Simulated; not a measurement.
The cost of calculations on CuAlH4SO

CuAlH4SO has 8 atoms, and is taken here as neutral and with spin multiplicity 1. A run at the CCSD(T)/def2-SVP level (101 basis functions) needed 10 s, on 2 threads of an Intel Xeon at 2.7 GHz. Every run below took under a minute.

Neighbour distances include: Cu–S 2.25 Å, Cu–Al 2.69 Å, Cu–O 2.06 Å, Al–S 2.12 Å. Single points, run with an electronic-structure code. Each one ran with 2 threads of an Intel Xeon at 2.7 GHz.

Method   Basis                       Energy (hartree)  Correlation energy (hartree)  HOMO–LUMO gap (eV)  Dipole (D)  Wall time  Notes
PBE0     def2-TZVPD (213 functions)  −2358.36643       –                             5.61                4.94        8.7 s      also forces
MP2      def2-TZVPP (235 functions)  −2357.14491       −1.42041                      –                   –           6.6 s      16 frozen orbitals
CCSD(T)  def2-SVP (101 functions)    −2356.00838       −0.83406                      –                   –           10 s       16 frozen orbitals

No ratio to PBE0/def2-TZVPD is drawn for MP2/def2-TZVPP or CCSD(T)/def2-SVP, since the runs differ in settings.

Another geometry was used too. Neighbour distances include: Cu–S 2.27 Å, Cu–Al 2.73 Å, Cu–O 2.00 Å, Al–S 2.15 Å. Single point, run with an electronic-structure code. Settings: def2-SVP (101 functions); no search from other starts. r²SCAN-D4 took 1.8 s on 2 threads of an Intel Xeon at 2.7 GHz. Result: energy −2358.25072 hartree.

The CCSD(T)/def2-SVP run was launched with:
    dft run input.yaml --threads 2 --pin off --max-ram 4350MiB --events-out events.jsonl --progress --plain --runs-dir runs

Times are wall-clock times, each measured once on a shared host, where other jobs can slow it. The program was a development build of December 2026, and later builds may differ in speed. Unless noted, its times include a search for a lower state from other starts. Results belong to these settings; their convergence is not shown here.
